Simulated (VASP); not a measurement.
# Ti17Sn7O48 at 2 levels of theory: results, times and hardware

The system is a periodic cell of composition Ti17Sn7O48. A run at the HSE06 level (72 atoms, 1×1×1 k mesh) took 15 min in VASP, on one NVIDIA H100 GPU and 1 MPI rank on an Intel Xeon Platinum 8481C (Sapphire Rapids).

Cell: 72 atoms, space group P1, edges of 9.315, 9.317 and 9.041 Å, angles of 90°, 10.90 Å³ per atom. Single points with forces and stress, computed with VASP 6.6.1. Settings: plane waves to 520 eV with PAW (O, Sn_d, Ti_sv); no spin polarisation.

| Method | k mesh | Gap (eV) | Pressure (GPa) | Largest force (eV/Å) | Wall time | Hardware | Notes |
| --- | --- | --- | --- | --- | --- | --- | --- |
| PBEsol | 1×1×1 shifted | 2.72 | 0.7 | 0.069 | 11 min | 1 MPI rank, Intel Xeon Platinum 8481C (Sapphire Rapids) |  |
| HSE06 | 1×1×1 | 3.67 | −1.1 | 0.349 | 15 min | 1 × NVIDIA H100 + 1 MPI rank, Intel Xeon Platinum 8481C (Sapphire Rapids) | PRECFOCK = Fast |

No ratio is drawn from the two times, since the runs differ in hardware and settings. The time of HSE06 includes a first step with PBE, which took 54 s.

Each step of the HSE06 run was launched with `mpirun -np 1 vasp_gam > vasp.out`.

Times are wall-clock times, each measured once on a shared host, where other jobs can slow it. Other jobs may have used the GPU too. Gaps are read on the k mesh, which can miss the band edges. Results belong to these settings; their convergence is not shown here.
